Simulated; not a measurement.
# Pb2Se3: results and run times by method

Pb2Se3 has 5 atoms, and is taken here as neutral and with spin multiplicity 1. A run at the CCSD(T)/def2-SVP level (148 basis functions) needed 67 s, on 4 threads of an Arm Neoverse V1, building on an earlier run.

Neighbour distances: Pb–Se 2.67 to 2.69 Å, Se–Se 2.35 Å. Single points, run with an electronic-structure code. Settings: no search from other starts; core potential; started from an earlier run. Each one ran with 4 threads of an Arm Neoverse V1.

| Method | Basis | Energy (hartree) | Correlation energy (hartree) | HOMO–LUMO gap (eV) | Dipole (D) | Wall time | Notes |
| --- | --- | --- | --- | --- | --- | --- | --- |
| PBE-D4 | def2-TZVP (244 functions) | −7589.63005 | – | 2.01 | 1.50 | 6.5 s | also forces |
| revPBE-D4 | def2-TZVP (244 functions) | −7590.21046 | – | 2.03 | – | 3.8 s |  |
| B97M-V | def2-TZVP (244 functions) | −7589.29331 | – | 2.20 | – | 21 s |  |
| r²SCAN-D4 | def2-TZVP (244 functions) | −7590.77388 | – | 2.24 | – | 12 s |  |
| PBE0-D4 | def2-TZVP (244 functions) | −7589.77980 | – | 3.40 | – | 16 s |  |
| r²SCAN0-D4 | def2-TZVP (244 functions) | −7590.62509 | – | 3.56 | – | 19 s |  |
| MP2 | def2-TZVP (244 functions) | −7584.97922 | −1.58923 | – | – | 12 s | 35 frozen orbitals |
| CCSD(T) | def2-SVP (148 functions) | −7583.40037 | −0.91843 | – | – | 67 s | 35 frozen orbitals |

No ratio to PBE-D4/def2-TZVP is drawn for the higher levels, since the runs differ in settings.

The CCSD(T)/def2-SVP run was launched with `dft run in.yaml --threads 4 --pin off --events-out ev --progress --plain --max-ram 4787MiB`.

Times are wall-clock times, each measured once on a shared host, where other jobs can slow it. The program was a development build of December 2026, and later builds may differ in speed. Results belong to these settings; their convergence is not shown here.
